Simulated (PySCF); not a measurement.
C6H11ClO: results and run times by method

C6H11ClO (SMILES OC1CCC(Cl)CC1) has 19 atoms, and is taken here as neutral and with spin multiplicity 1. An NMR calculation at the PBE0/pcSseg-1 level (198 basis functions) needed 27 s in PySCF, on 1 thread of an Arm Neoverse V2.

Neighbour distances include: C–Cl 1.80 Å, C–O 1.41 Å, C–C 1.52 to 1.53 Å, O–H 0.96 Å. NMR calculations, computed with PySCF 2.14.0 (with in-house routines). Settings: density fitting. Hardware for each run: 1 thread of an Arm Neoverse V2.

Method   Basis                     Mean C shielding (ppm)  Mean H shielding (ppm)  HOMO–LUMO gap (eV)  Wall time  Notes
HCTH407  cc-pVDZ (171 functions)   146.8                   29.69                   5.90                33 s       also field gradients
PBE0     pcSseg-1 (198 functions)  140.3                   29.69                   8.57                27 s       also field gradients
X3LYP    cc-pVDZ (171 functions)   148.0                   29.73                   8.26                21 s       continuum solvent, chloroform

No ratio to HCTH407/cc-pVDZ is drawn for PBE0/pcSseg-1 or X3LYP/cc-pVDZ, since the runs differ in settings.

Times are wall-clock times, each measured once on a shared host, where other jobs can slow it. Results belong to these settings; their convergence is not shown here.
